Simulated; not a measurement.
# The cost of calculations on EuBr2

The system is a crystal of composition EuBr2. A run at the r²SCAN level (3 atoms, 8×8×8 k mesh) finished in 17 s, on 2 threads of an Arm Neoverse V2. Every run below took under a minute.

Cell: 3 atoms, space group Fm-3m, edges of 5.229 Å, angles of 60°, 33.70 Å³ per atom. Single points with forces, stress and populations, run with an electronic-structure code. Settings: an 8×8×8 k mesh; spin-polarised. Each one ran with 2 threads of an Arm Neoverse V2.

| Method | Basis | Gap (eV) | Pressure (GPa) | Net moment (μB) | Wall time | Notes |
| --- | --- | --- | --- | --- | --- | --- |
| PBE | PAW, 420 eV | 1.01 | 0.0 | 7.00 | 7.1 s |  |
| r²SCAN | PAW, 500 eV | 1.49 | −0.6 | 7.00 | 17 s | also fields on a grid |

No ratio is drawn from the two times, since the runs differ in settings.

The r²SCAN run was launched with `dft run input.yaml --threads 2 --pin off --max-ram 2662MiB --backend cpu --events-out ev --progress --plain --runs-dir out`.

Each time is the wall time of a single run on a host shared with other jobs, which makes it rough. The times of the program are those of a development build of December 2026. With spin, its times can include a search for a lower state. Gaps are read on the k mesh, which can miss the band edges. Results belong to these settings; their convergence is not shown here.
